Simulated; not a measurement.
# How long does r²SCAN take for Li2Sb?

The system is a periodic cell of composition Li2Sb. A relaxation of cell and atoms at the r²SCAN level (18 atoms, 6×6×6 k mesh) finished in 22 min, on 1 thread of an Arm Neoverse V2.

Starting cell: 18 atoms, edges of 7.954, 7.954 and 6.403 Å, angles of 90°, 90° and 120°, 19.49 Å³ per atom. Relaxations of cell and atoms, computed with an electronic-structure code. Settings: a 6×6×6 k mesh; no spin polarisation. Each one ran with 1 thread of an Arm Neoverse V2.

| Method | Basis | Relaxed volume (Å³/atom) | Gap (eV) | Wall time |
| --- | --- | --- | --- | --- |
| PBE | PAW, 420 eV | 19.76 | none | 8.1 min |
| r²SCAN | PAW, 500 eV | 19.83 | none | 22 min |

No cost ratio is given, since the runs differ in settings.

The r²SCAN run was launched with `dft run input.yaml --threads 1 --pin off --max-ram 2560MiB --backend cpu --events-out ev --progress --plain --runs-dir out`.

Times are wall-clock times, each measured once on a host shared with other jobs, which makes it rough. The times of the program are those of a development build of December 2026. Results belong to these settings; their convergence is not shown here.
